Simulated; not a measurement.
# How long does r²SCAN take for GaSiH2F2?

GaSiH2F2 has 6 atoms, and is taken here with a charge of +1 and with spin multiplicity 1. A run at the r²SCAN-D4/def2-SVP level (88 basis functions) needed 0.75 s, on 2 threads of an Intel Xeon 6975P-C (Granite Rapids). Every run below took under ten seconds.

Neighbour distances: Si–F 1.65 Å, Si–H 1.44 Å. No bond of normal length joins SiH2F2 and Ga, which come within 2.56 Å. Single points, run with an electronic-structure code. Hardware for each run: 2 threads of an Intel Xeon 6975P-C (Granite Rapids).
- r²SCAN-D4 (def2-SVP, 88 functions; no search from other starts): 0.75 s; energy −2414.47796 hartree, HOMO–LUMO gap 6.20 eV
- HF (STO-3G, 39 functions): 0.62 s; energy −2383.55091 hartree

No cost ratio is given, since the runs differ in settings.

The r²SCAN-D4/def2-SVP run was launched with `dft run input.yaml --threads 2 --pin off --max-ram 4350MiB --events-out events.jsonl --progress --plain --runs-dir runs`.

Each time is the wall time of a single run on a shared host, where other jobs can slow it. The times of the program are those of a development build of December 2026. Unless noted, its times include a search for a lower state from other starts. The results hold for the settings shown, and need not be converged.
